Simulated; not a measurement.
# In4SbAs3 at 3 levels of theory: results, times and hardware

The system is a crystal of composition In4SbAs3. A run at the HSE06 level (8 atoms, 4×4×2 k mesh) needed 6.2 min, on 4 threads of an Arm Neoverse N1. Every run below took under ten minutes.

Cell: 8 atoms, space group P-4m2, edges of 4.405, 4.405 and 12.428 Å, angles of 90°, 30.14 Å³ per atom. Single points with forces, stress and bands on a path, computed with an electronic-structure code. Settings: no spin polarisation. Hardware for each run: 4 threads of an Arm Neoverse N1.

| Method | Basis | k mesh | Gap (eV) | Pressure (GPa) | Largest force (eV/Å) | Wall time | Notes |
| --- | --- | --- | --- | --- | --- | --- | --- |
| PBE | PAW, 420 eV | 6×6×2 | none | 1.8 | 0.008 | 43 s |  |
| r²SCAN | PAW, 500 eV | 6×6×2 | none | 0.0 | 0.005 | 35 s |  |
| HSE06 | PAW, 420 eV | 4×4×2 | 0.17 | −0.1 | 0.051 | 6.2 min | also fields on a grid |

No ratio to PBE is drawn for r²SCAN or HSE06, since the runs differ in settings.

Starting cell: 8 atoms, space group P-4m2, edges of 4.462, 4.462 and 12.574 Å, angles of 90°, 31.29 Å³ per atom. Relaxation of cell and atoms, computed with an electronic-structure code. Settings: plane waves to 500 eV with PAW; a 6×6×2 k mesh; no spin polarisation. r²SCAN took 2.0 min on 4 threads of an Arm Neoverse N1. Result: relaxed volume 30.14 Å³/atom, no gap.

The HSE06 run was launched with `dft run input.yaml --threads 4 --pin off --max-ram 6451MiB --backend cpu --events-out ev --progress --plain --runs-dir out`.

Each time is the wall time of a single run on a shared host, where other jobs can slow it. The times of the program are those of a development build of December 2026. Gaps are read on the k mesh, which can miss the band edges. The results hold for the settings shown, and need not be converged.
